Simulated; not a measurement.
# Timings for CBBrO: HF and r²SCAN

CBBrO (SMILES O=[B-]=[C+]Br) has 4 atoms, and is taken here as neutral and with spin multiplicity 1. A run at the r²SCAN-D4/def2-SVP level (74 basis functions) finished in 5.4 s, on 1 thread of an Intel Xeon at 2.5 GHz (Skylake/Cascade Lake). Every run below took under ten seconds.

Neighbour distances: C–Br 1.81 Å, B–O 1.19 Å, B–C 1.53 Å. Single points, run with an electronic-structure code. Each run used 1 thread of an Intel Xeon at 2.5 GHz (Skylake/Cascade Lake).

| Method | Basis | Energy (hartree) | HOMO–LUMO gap (eV) | Wall time | Notes |
| --- | --- | --- | --- | --- | --- |
| r²SCAN-D4 | def2-SVP (74 functions) | −2711.74098 | 0.51 | 5.4 s | no search from other starts |
| HF | STO-3G (33 functions) | −2680.18673 | – | 1.4 s |  |

No ratio is drawn from the two times, since the runs differ in settings. A busy host probably lengthened the run of r²SCAN-D4/def2-SVP.

The r²SCAN-D4/def2-SVP run was launched with `dft run input.yaml --threads 1 --pin off --max-ram 2610MiB --events-out events.jsonl --progress --plain --runs-dir runs`.

Each time is the wall time of a single run on a shared host, where other jobs can slow it. The times of the program are those of a development build of December 2026. Unless noted, its times include a search for a lower state from other starts. Results belong to these settings; their convergence is not shown here.
